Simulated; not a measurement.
# Si2SbPH6 at 2 levels of theory: results, times and hardware

Si2SbPH6 (SMILES [SiH3][SiH2][P]=[SbH]) has 10 atoms, and is taken here as neutral and with spin multiplicity 1. A run at the r²SCAN-D4/def2-SVP level (110 basis functions) finished in 1.3 s, on 2 threads of an Intel Xeon 6975P-C (Granite Rapids). Every run below took under ten seconds.

Neighbour distances include: Sb–P 2.35 Å, Si–P 2.24 Å, Si–Si 2.32 Å, Sb–H 1.75 Å. Single points, run with an electronic-structure code. Each run used 2 threads of an Intel Xeon 6975P-C (Granite Rapids).

| Method | Basis | Energy (hartree) | HOMO–LUMO gap (eV) | Wall time | Notes |
| --- | --- | --- | --- | --- | --- |
| r²SCAN-D4 | def2-SVP (110 functions) | −1163.90171 | 2.39 | 1.3 s | no search from other starts; core potential |
| HF | STO-3G (60 functions) | −7162.95802 | – | 0.56 s |  |

No ratio is drawn from the two times, since the runs differ in settings.

The r²SCAN-D4/def2-SVP run was launched with `dft run input.yaml --threads 2 --pin off --max-ram 4350MiB --events-out events.jsonl --progress --plain --runs-dir runs`.

Each time is the wall time of a single run on a shared host, where other jobs can slow it. The program was a development build of December 2026, and later builds may differ in speed. Unless noted, its times include a search for a lower state from other starts. Results belong to these settings; their convergence is not shown here.
